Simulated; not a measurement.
# BaO10: results and run times by method

The system is a periodic cell of composition BaO10. A run at the r²SCAN level (22 atoms, 6×6×4 k mesh) finished in 85 s, on 1 thread of an AMD EPYC 9R45 (Zen 5).

Cell: 22 atoms, space group P4/mcc, edges of 6.058, 6.058 and 9.493 Å, angles of 90°, 15.84 Å³ per atom. Single points with forces, stress and populations, computed with an electronic-structure code.

| Method | Basis | k mesh | Gap (eV) | Pressure (GPa) | Largest force (eV/Å) | Net moment (μB) | Wall time | Hardware | Notes |
| --- | --- | --- | --- | --- | --- | --- | --- | --- | --- |
| PBE | PAW, 420 eV | 4×4×2 | 0.27 | 1.1 | 0.240 | 8.00 | 2.1 min | 1 thread, Arm Neoverse V1 | spin-polarised |
| r²SCAN | PAW, 500 eV | 6×6×4 | none | −2.7 | 0.860 | – | 85 s | 1 thread, AMD EPYC 9R45 (Zen 5) | no spin polarisation; also fields on a grid and field gradients |

No ratio is drawn from the two times, since the runs differ in hardware and settings.

The r²SCAN run was launched with `dft run input.yaml --threads 1 --pin off --max-ram 2560MiB --backend cpu --events-out ev --progress --plain --runs-dir out`.

Each time is the wall time of a single run on a host shared with other jobs, which makes it rough. The times of the program are those of a development build of December 2026. Gaps are read on the k mesh, which can miss the band edges. Results belong to these settings; their convergence is not shown here.
